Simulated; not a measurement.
# What PBE0 and CCSD(T) cost for AlBSiNH6

AlBSiNH6 has 10 atoms, and is taken here with a charge of +1 and with spin multiplicity 1. A run at the CCSD(T)/def2-SVP level (94 basis functions) finished in 1.7 s, on 2 threads of an Intel Xeon 6975P-C (Granite Rapids). Every run below took under ten seconds.

Neighbour distances include: Al–Si 2.46 Å, Al–N 1.78 Å, Al–B 2.25 Å, B–N 1.39 Å. Single points, computed with an electronic-structure code. Each run used 2 threads of an Intel Xeon 6975P-C (Granite Rapids).
- PBE0 (def2-TZVPD, 214 functions; also forces): 3.6 s; energy −614.62402 hartree, HOMO–LUMO gap 7.06 eV
- MP2 (def2-TZVPP, 230 functions; 12 frozen orbitals): 2.4 s; energy −613.83286 hartree, correlation energy −0.49084 hartree
- CCSD(T) (def2-SVP, 94 functions; 12 frozen orbitals): 1.7 s; energy −613.52773 hartree, correlation energy −0.46747 hartree

No ratio to PBE0/def2-TZVPD is drawn for MP2/def2-TZVPP or CCSD(T)/def2-SVP, since the runs differ in settings.

The CCSD(T)/def2-SVP run was launched with `dft run input.yaml --threads 2 --pin off --max-ram 4350MiB --events-out events.jsonl --progress --plain --runs-dir runs`.

Each time is the wall time of a single run on a host shared with other jobs, which makes it rough. The times of the program are those of a development build of December 2026. Unless noted, its times include a search for a lower state from other starts. The results hold for the settings shown, and need not be converged.
